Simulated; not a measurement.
# CH10BNSi2 at 2 levels of theory: results, times and hardware

CH10BNSi2 (SMILES BN(C)[SiH2][SiH3]) has 15 atoms, and is taken here as neutral and with spin multiplicity 3, which need not be its ground state. A run at the ωB97M-V/def2-SVP level (128 basis functions) finished in 22 s, on 4 threads of an Arm Neoverse V1. Every run below took under a minute.

Neighbour distances include: Si–Si 2.34 Å, Si–N 1.76 Å, C–N 1.46 Å, B–N 1.39 Å. Single points with forces, computed with an electronic-structure code. Settings: unrestricted. Each run used 4 threads of an Arm Neoverse V1.

| Method | Basis | Energy (hartree) | Dipole (D) | Wall time |
| --- | --- | --- | --- | --- |
| BHLYP-D3(BJ) | pcseg-2 (298 functions) | −702.55441 | 5.84 | 57 s |
| ωB97M-V | def2-SVP (128 functions) | −702.11404 | 5.83 | 22 s |

No cost ratio is given, since the runs differ in settings.

The ωB97M-V/def2-SVP run was launched with `dft run in.yaml --threads 4 --pin off --events-out ev --progress --plain --max-ram 10444MiB`.

Times are wall-clock times, each measured once on a host shared with other jobs, which makes it rough. The program was a development build of December 2026, and later builds may differ in speed. Unless noted, its times include a search for a lower state from other starts. The results hold for the settings shown, and need not be converged.
